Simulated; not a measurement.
# How long does CCSD(T) take for TaN3H5F?

TaN3H5F (SMILES [NH]=[Ta]([NH2])([NH2])[F]) has 10 atoms, and is taken here as neutral and with spin multiplicity 1. A run at the CCSD(T)/def2-TZVPP level (250 basis functions) needed 4.1 min, on 4 threads of an Arm Neoverse V2. Every run below took under five minutes.

Neighbour distances: Ta–F 1.90 Å, Ta–N 1.77 to 1.98 Å, N–H 1.01 Å. Single points, run with an electronic-structure code. Settings: core potential. Hardware for each run: 4 threads of an Arm Neoverse V2.

| Method | Basis | Energy (hartree) | Correlation energy (hartree) | HOMO–LUMO gap (eV) | Dipole (D) | Wall time | Notes |
| --- | --- | --- | --- | --- | --- | --- | --- |
| LDA | def2-TZVPP (250 functions) | −322.35226 | – | 5.15 | – | 1.1 s |  |
| revPBE-D4 | def2-TZVPP (250 functions) | −324.44580 | – | 5.19 | – | 1.8 s |  |
| B97M-V | def2-TZVPP (250 functions) | −324.38346 | – | 5.69 | – | 8.0 s |  |
| r²SCAN-D4 | def2-TZVPP (250 functions) | −324.34982 | – | 5.68 | 2.54 | 4.1 s | also forces |
| HSE06-D4 | def2-TZVPP (250 functions) | −324.13539 | – | 6.60 | – | 2.5 s |  |
| LC-ωPBE | def2-TZVPP (250 functions) | −324.30195 | – | 12.12 | – | 2.3 s |  |
| PBE0-D4 | def2-TZVPP (250 functions) | −324.14913 | – | 7.37 | – | 2.4 s |  |
| B2PLYP | def2-TZVPP (250 functions) | −324.15921 | – | – | – | 4.7 s | 4 frozen orbitals |
| MP2 | def2-QZVPP (459 functions) | −323.83430 | −1.43051 | – | – | 15 s | 4 frozen orbitals |
| RPA@PBE | def2-TZVPP (250 functions) | −324.26945 | −1.95813 | – | – | 6.0 s | 4 frozen orbitals |
| CCSD(T) | def2-TZVPP (250 functions) | −323.74874 | −1.35857 | – | – | 4.1 min | 4 frozen orbitals |

With matching settings and hardware, B2PLYP/def2-TZVPP took about 4.4 times as long as LDA/def2-TZVPP, RPA@PBE/def2-TZVPP about 5.7 times and CCSD(T)/def2-TZVPP about 230 times. No ratio to LDA/def2-TZVPP is drawn for r²SCAN-D4/def2-TZVPP or MP2/def2-QZVPP, since the runs differ in settings.

The CCSD(T)/def2-TZVPP run was launched with `dft run in.yaml --threads 4 --pin off --events-out ev --progress --plain --max-ram 10444MiB`.

Each time is the wall time of a single run on a shared host, where other jobs can slow it. The times of the program are those of a development build of December 2026. Unless noted, its times include a search for a lower state from other starts. Results belong to these settings; their convergence is not shown here.
